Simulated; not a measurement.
What LDA and CCSD(T) cost for C2H7FSi

C2H7FSi (SMILES FCC[SiH3]) has 11 atoms, and is taken here as neutral and with spin multiplicity 1. A run at the CCSD(T)/def2-TZVPP level (233 basis functions) needed 9.1 min, on 2 threads of an Arm Neoverse V1.

Neighbour distances include: Si–C 1.89 Å, C–F 1.39 Å, C–C 1.51 Å, Si–H 1.48 to 1.49 Å. Single points, computed with an electronic-structure code. Hardware for each run: 2 threads of an Arm Neoverse V1.

Method     Basis                       Energy (hartree)  Correlation energy (hartree)  HOMO–LUMO gap (eV)  Dipole (D)  Wall time  Notes
LDA        def2-TZVPP (233 functions)  −467.25746        –                             7.20                –           1.9 s
BLYP-D4    def2-TZVPP (233 functions)  −469.78501        –                             7.32                –           3.2 s
B97M-V     def2-TZVPP (233 functions)  −469.72419        –                             7.90                –           16 s
r²SCAN-D4  def2-TZVPP (233 functions)  −469.71456        –                             8.17                1.98        8.0 s      also forces
HSE06-D4   def2-TZVPP (233 functions)  −469.50378        –                             8.75                –           4.5 s
LC-ωPBE    def2-TZVPP (233 functions)  −469.64487        –                             14.34               –           3.9 s
PBE0-D4    def2-TZVPP (233 functions)  −469.52024        –                             9.52                –           4.1 s
B2PLYP     def2-TZVPP (233 functions)  −469.58010        –                             –                   –           8.0 s      8 frozen orbitals
MP2        def2-QZVPP (451 functions)  −469.06183        −0.78327                      –                   –           35 s       8 frozen orbitals
RPA@PBE    def2-TZVPP (233 functions)  −469.44050        −1.22915                      –                   –           8.0 s      8 frozen orbitals
CCSD(T)    def2-TZVPP (233 functions)  −469.06051        −0.79917                      –                   –           9.1 min    8 frozen orbitals

At the same numerical settings on the same kind of machine, B2PLYP/def2-TZVPP took about 4.2 times as long as LDA/def2-TZVPP, RPA@PBE/def2-TZVPP about 4.2 times and CCSD(T)/def2-TZVPP about 290 times. No ratio to LDA/def2-TZVPP is drawn for r²SCAN-D4/def2-TZVPP or MP2/def2-QZVPP, since the runs differ in settings.

The CCSD(T)/def2-TZVPP run was launched with:
    dft run in.yaml --threads 2 --pin off --events-out ev --progress --plain --max-ram 4352MiB

Times are wall-clock times, each measured once on a shared host, where other jobs can slow it. The times of the program are those of a development build of December 2026. Unless noted, its times include a search for a lower state from other starts. The results hold for the settings shown, and need not be converged.
